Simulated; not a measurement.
Timings for C2H3FSiZn: r²SCAN, CCSD(T) and more

C2H3FSiZn (SMILES F[SiH2]C#[C][ZnH]) has 8 atoms, and is taken here as neutral and with spin multiplicity 1. A run at the CCSD(T)/def2-SVP level (106 basis functions) finished in 46 s, on 2 threads of an AMD EPYC (Zen 3). Every run below took under a minute.

Neighbour distances include: Zn–C 1.90 Å, Si–F 1.62 Å, Si–C 1.82 Å, C–C 1.23 Å. Single points, run with an electronic-structure code. Hardware for each run: 2 threads of an AMD EPYC (Zen 3).

Method   Basis                       Energy (hartree)  Correlation energy (hartree)  HOMO–LUMO gap (eV)  Dipole (D)  Wall time  Notes
PBE0     def2-TZVPD (235 functions)  −2246.26601       –                             6.62                2.00        35 s       also forces
MP2      def2-TZVPP (241 functions)  −2245.26185       −1.50577                      –                   –           25 s       13 frozen orbitals
CCSD(T)  def2-SVP (106 functions)    −2244.11445       −0.92896                      –                   –           46 s       13 frozen orbitals

No ratio to PBE0/def2-TZVPD is drawn for MP2/def2-TZVPP or CCSD(T)/def2-SVP, since the runs differ in settings.

Another geometry was used too. Neighbour distances include: Zn–C 1.93 Å, Si–F 1.61 Å, Si–C 1.85 Å, C–C 1.21 Å. Single point, run with an electronic-structure code. Settings: def2-SVP (106 functions); no search from other starts. r²SCAN-D4 took 6.0 s on 2 threads of an AMD EPYC (Zen 3). Result: energy −2246.11870 hartree.

The CCSD(T)/def2-SVP run was launched with:
    dft run input.yaml --threads 2 --pin off --max-ram 4350MiB --events-out events.jsonl --progress --plain --runs-dir runs

Each time is the wall time of a single run on a shared host, where other jobs can slow it. The times of the program are those of a development build of December 2026. Unless noted, its times include a search for a lower state from other starts. The results hold for the settings shown, and need not be converged.
